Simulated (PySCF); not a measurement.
# AgGeH3F at 2 levels of theory: results, times and hardware

AgGeH3F has 6 atoms, and is taken here with a charge of +1 and with spin multiplicity 1. A run at the B97-2/def2-TZVPD level (161 basis functions) finished in 6.6 s in PySCF, on 1 thread of an Arm Neoverse V1. Every run below took under ten seconds.

Neighbour distances: Ag–F 2.18 Å, Ge–F 1.84 Å, Ge–H 1.53 Å. Single points, run with PySCF 2.14.0 (with in-house routines). Settings: density fitting; core potential. Each one ran with 1 thread of an Arm Neoverse V1.
- B97-2 (def2-TZVPD, 161 functions): 6.6 s; energy −2326.14164 hartree, HOMO–LUMO gap 5.52 eV
- ωB97X-D3(BJ) (def2-TZVP, 137 functions): 4.8 s; energy −2325.46785 hartree, HOMO–LUMO gap 10.47 eV

No cost ratio is given, since the runs differ in settings.

Each time is the wall time of a single run on a shared host, where other jobs can slow it. Results belong to these settings; their convergence is not shown here.
